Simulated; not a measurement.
# Timings for C2H3AlTe: LDA, CCSD(T) and more

C2H3AlTe (SMILES [TeH][C]1=[CH][AlH]1) has 7 atoms, and is taken here as neutral and with spin multiplicity 1. A run at the CCSD(T)/def2-TZVPP level (196 basis functions) finished in 98 s, on 2 threads of an Arm Neoverse V1.

Neighbour distances include: C–Te 2.08 Å, Al–C 1.85 to 1.87 Å, C–C 1.37 Å, Te–H 1.66 Å. Single points, run with an electronic-structure code. Settings: core potential. Each one ran with 2 threads of an Arm Neoverse V1.

| Method | Basis | Energy (hartree) | Correlation energy (hartree) | HOMO–LUMO gap (eV) | Dipole (D) | Wall time | Notes |
| --- | --- | --- | --- | --- | --- | --- | --- |
| LDA | def2-TZVPP (196 functions) | −586.25468 | – | 3.39 | – | 1.6 s |  |
| revPBE-D4 | def2-TZVPP (196 functions) | −588.41092 | – | 3.47 | – | 2.6 s |  |
| B97M-V | def2-TZVPP (196 functions) | −588.36043 | – | 3.75 | – | 12 s |  |
| r²SCAN-D4 | def2-TZVPP (196 functions) | −588.45183 | – | 3.99 | 1.74 | 6.5 s | also forces |
| CAM-B3LYP-D4 | def2-TZVPP (196 functions) | −588.37551 | – | 7.16 | – | 4.1 s |  |
| HSE06-D4 | def2-TZVPP (196 functions) | −588.21090 | – | 4.36 | – | 4.1 s |  |
| PBE0-D4 | def2-TZVPP (196 functions) | −588.22318 | – | 5.11 | – | 3.7 s |  |
| PBE-QIDH | def2-TZVPP (196 functions) | −587.94985 | – | – | – | 7.5 s | 11 frozen orbitals |
| MP2 | def2-QZVPP (356 functions) | −587.39428 | −1.03457 | – | – | 21 s | 11 frozen orbitals |
| RPA@PBE | def2-TZVPP (196 functions) | −587.54155 | −1.24369 | – | – | 9.5 s | 11 frozen orbitals |
| CCSD(T) | def2-TZVPP (196 functions) | −587.22734 | −0.87978 | – | – | 98 s | 11 frozen orbitals |

At the same numerical settings on the same kind of machine, PBE-QIDH/def2-TZVPP took about 4.8 times as long as LDA/def2-TZVPP, RPA@PBE/def2-TZVPP about 6.1 times and CCSD(T)/def2-TZVPP about 63 times. No ratio to LDA/def2-TZVPP is drawn for r²SCAN-D4/def2-TZVPP or MP2/def2-QZVPP, since the runs differ in settings.

The CCSD(T)/def2-TZVPP run was launched with `dft run in.yaml --threads 2 --pin off --events-out ev --progress --plain --max-ram 4352MiB`.

Each time is the wall time of a single run on a host shared with other jobs, which makes it rough. The program was a development build of December 2026, and later builds may differ in speed. Unless noted, its times include a search for a lower state from other starts. The results hold for the settings shown, and need not be converged.
